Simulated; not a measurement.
# Timings for C4H7NOSi2: r²SCAN, CCSD(T) and more

C4H7NOSi2 (SMILES CC#C[SiH](C#N)O[SiH3]) has 15 atoms, and is taken here as neutral and with spin multiplicity 1. A run at the CCSD(T)/def2-SVP level (155 basis functions) finished in 35 s, on 4 threads of an Arm Neoverse V1. Every run below took under a minute.

Neighbour distances include: Si–O 1.64 to 1.67 Å, Si–C 1.81 to 1.87 Å, C–N 1.16 Å, C–C 1.22 to 1.45 Å. Single points, computed with an electronic-structure code. Hardware for each run: 4 threads of an Arm Neoverse V1.

| Method | Basis | Energy (hartree) | Correlation energy (hartree) | Wall time | Notes |
| --- | --- | --- | --- | --- | --- |
| MP2 | def2-TZVPP (368 functions) | −864.20133 | −1.27344 | 12 s | 16 frozen orbitals |
| CCSD(T) | def2-SVP (155 functions) | −863.50983 | −1.13136 | 35 s | 16 frozen orbitals |

No cost ratio is given, since the runs differ in settings.

Another geometry was used too. Neighbour distances include: Si–O 1.62 Å, Si–C 1.84 to 1.88 Å, C–N 1.15 Å, C–C 1.21 to 1.44 Å. Single point, computed with an electronic-structure code. Settings: def2-SVP (155 functions); no search from other starts. r²SCAN-D4 took 2.1 s on 4 threads of an Arm Neoverse V1. Result: energy −864.99873 hartree.

The CCSD(T)/def2-SVP run was launched with `dft run input.yaml --threads 4 --pin off --max-ram 7830MiB --events-out events.jsonl --progress --plain --runs-dir runs`.

Times are wall-clock times, each measured once on a shared host, where other jobs can slow it. The times of the program are those of a development build of December 2026. Unless noted, its times include a search for a lower state from other starts. The results hold for the settings shown, and need not be converged.
